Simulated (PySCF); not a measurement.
# The cost of calculations on C3H5BF4

C3H5BF4 (SMILES FB(F)CCC(F)F) has 13 atoms, and is taken here as neutral and with spin multiplicity 1. An NMR calculation at the PBE0/pcSseg-1 level (161 basis functions) needed 16 s in PySCF, on 1 thread of an Arm Neoverse V1. Every run below took under five minutes.

Neighbour distances include: C–F 1.35 to 1.36 Å, B–F 1.32 Å, C–C 1.51 to 1.52 Å, B–C 1.56 Å. NMR calculations, run with PySCF 2.14.0 (with in-house routines). Settings: density fitting. Each run used 1 thread of an Arm Neoverse V1.
- KT2 (pcSseg-2, 358 functions): 87 s; mean C shielding 127.4 ppm, mean H shielding 28.86 ppm, HOMO–LUMO gap 6.92 eV
- PBE0 (pcSseg-1, 161 functions; continuum solvent, methanol): 16 s; mean C shielding 131.8 ppm, mean H shielding 28.90 ppm, HOMO–LUMO gap 9.60 eV

No ratio is drawn from the two times, since the runs differ in settings.

Times are wall-clock times, each measured once on a shared host, where other jobs can slow it. The results hold for the settings shown, and need not be converged.
